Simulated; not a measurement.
B2H3SeCl: results and run times by method

B2H3SeCl (SMILES ClBB[SeH]) has 7 atoms, and is taken here as neutral and with spin multiplicity 1. A run at the CCSD(T)/def2-TZVPP level (194 basis functions) took 75 s, on 2 threads of an Arm Neoverse V2.

Neighbour distances include: B–Se 1.91 Å, B–Cl 1.75 Å, B–B 1.67 Å, Se–H 1.47 Å. Single points, computed with an electronic-structure code. Hardware for each run: 2 threads of an Arm Neoverse V2.

Method     Basis                       Energy (hartree)  Correlation energy (hartree)  HOMO–LUMO gap (eV)  Dipole (D)  Wall time  Notes
LDA        def2-TZVPP (194 functions)  −2907.81882       –                             3.78                –           1.2 s
BLYP-D4    def2-TZVPP (194 functions)  −2913.33351       –                             4.03                –           2.2 s
B97M-V     def2-TZVPP (194 functions)  −2912.78545       –                             4.60                –           10 s
r²SCAN-D4  def2-TZVPP (194 functions)  −2913.24171       –                             4.54                1.33        4.8 s      also forces
HSE06-D4   def2-TZVPP (194 functions)  −2912.80461       –                             5.35                –           3.3 s
LC-ωPBE    def2-TZVPP (194 functions)  −2912.81523       –                             10.98               –           2.6 s
PBE0-D4    def2-TZVPP (194 functions)  −2912.81349       –                             6.13                –           2.9 s
PBE-QIDH   def2-TZVPP (194 functions)  −2912.39863       –                             –                   –           5.5 s      16 frozen orbitals
MP2        def2-QZVPP (363 functions)  −2911.57946       −0.99219                      –                   –           17 s       16 frozen orbitals
RPA@PBE    def2-TZVPP (194 functions)  −2911.56892       −1.09544                      –                   –           4.3 s      16 frozen orbitals
CCSD(T)    def2-TZVPP (194 functions)  −2911.25489       −0.72964                      –                   –           75 s       16 frozen orbitals

On like hardware and at like settings, PBE-QIDH/def2-TZVPP took about 4.4 times as long as LDA/def2-TZVPP, RPA@PBE/def2-TZVPP about 3.4 times and CCSD(T)/def2-TZVPP about 60 times. No ratio to LDA/def2-TZVPP is drawn for r²SCAN-D4/def2-TZVPP or MP2/def2-QZVPP, since the runs differ in settings.

The CCSD(T)/def2-TZVPP run was launched with:
    dft run in.yaml --threads 2 --pin off --events-out ev --progress --plain --max-ram 4352MiB

Times are wall-clock times, each measured once on a shared host, where other jobs can slow it. The program was a development build of December 2026, and later builds may differ in speed. Unless noted, its times include a search for a lower state from other starts. The results hold for the settings shown, and need not be converged.
